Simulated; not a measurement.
Timings for C3H2NNa: r²SCAN, CCSD(T) and more

C3H2NNa has 7 atoms, and is taken here as neutral and with spin multiplicity 1. A run at the CCSD(T)/def2-SVP level (81 basis functions) needed 4.5 s, on 1 thread of an Intel Xeon 6975P-C (Granite Rapids). Every run below took under ten seconds.

Neighbour distances include: Na–N 2.63 Å, Na–C 2.37 to 2.38 Å, C–N 1.18 Å, C–C 1.34 to 1.41 Å. Single points, run with an electronic-structure code. Hardware for each run: 1 thread of an Intel Xeon 6975P-C (Granite Rapids).

Method   Basis                       Energy (hartree)  Correlation energy (hartree)  HOMO–LUMO gap (eV)  Dipole (D)  Wall time  Notes
PBE0     def2-TZVPD (201 functions)  −332.26880        –                             4.14                6.62        5.7 s      also forces
MP2      def2-TZVPP (184 functions)  −331.91429        −0.83110                      –                   –           3.9 s      5 frozen orbitals
CCSD(T)  def2-SVP (81 functions)     −331.42653        −0.59710                      –                   –           4.5 s      5 frozen orbitals

No ratio to PBE0/def2-TZVPD is drawn for MP2/def2-TZVPP or CCSD(T)/def2-SVP, since the runs differ in settings.

Another geometry was used too. Neighbour distances include: Na–N 2.36 Å, Na–C 2.23 to 2.37 Å, C–N 1.17 Å, C–C 1.33 to 1.38 Å. Single point, run with an electronic-structure code. Settings: def2-SVP (81 functions); no search from other starts. r²SCAN-D4 took 1.3 s on 1 thread of an Intel Xeon 6975P-C (Granite Rapids). Result: energy −332.19499 hartree.

The CCSD(T)/def2-SVP run was launched with:
    dft run input.yaml --threads 1 --pin off --max-ram 2610MiB --events-out events.jsonl --progress --plain --runs-dir runs

Each time is the wall time of a single run on a shared host, where other jobs can slow it. The program was a development build of December 2026, and later builds may differ in speed. Unless noted, its times include a search for a lower state from other starts. Results belong to these settings; their convergence is not shown here.
